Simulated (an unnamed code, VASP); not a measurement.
# Al2O3: results and run times by method

The system is a crystal of composition Al2O3. A run at the HSE06 level (10 atoms, 4×4×4 k mesh) took 71 s in the unnamed code, on 4 threads of an Arm Neoverse V2.

Cell: 10 atoms, space group C2/c, edges of 5.218, 5.218 and 5.090 Å, angles of 110.3°, 110.3° and 66.3°, 11.55 Å³ per atom. Single points with forces, stress and bands on a path, run with the unnamed code. Settings: no spin polarisation. Each run used 4 threads of an Arm Neoverse V2.
- PBE (plane waves to 420 eV with PAW; 6×6×6 mesh; also fields on a grid): 5.3 s; gap 4.80 eV, pressure 5.3 GPa, largest force 0.220 eV/Å
- r²SCAN (plane waves to 500 eV with PAW; 6×6×6 mesh): 8.8 s; gap 5.44 eV, pressure 0.0 GPa, largest force 0.006 eV/Å
- HSE06 (plane waves to 420 eV with PAW; 4×4×4 mesh; also fields on a grid): 71 s; gap 6.55 eV, pressure −0.2 GPa, largest force 0.089 eV/Å
- PBE0 (plane waves to 420 eV with PAW; 4×4×4 mesh): 71 s; gap 7.30 eV, pressure −0.3 GPa, largest force 0.091 eV/Å

No ratio to PBE is drawn for r²SCAN, HSE06 or PBE0, since the runs differ in settings.

Starting cell: 10 atoms, space group C2/c, edges of 4.753, 4.753 and 4.817 Å, angles of 101.4°, 101.4° and 116.4°, 9.04 Å³ per atom. Relaxation of cell and atoms, run with VASP 6.6.1. Settings: plane waves to 660 eV with PAW (Al, O); a 6×6×6 k mesh; no spin polarisation. r²SCAN+rVV10 result: relaxed volume 8.88 Å³/atom, gap 6.14 eV.

r²SCAN+rVV10 includes a first relaxation with PBE.

The HSE06 run was launched with `dft run input.yaml --threads 4 --pin off --max-ram 6451MiB --backend cpu --events-out ev --progress --plain --runs-dir out`.

Each time is the wall time of a single run on a shared host, where other jobs can slow it. The times of the unnamed code are those of a development build of December 2026. Gaps are read on the k mesh, which can miss the band edges. Results belong to these settings; their convergence is not shown here.
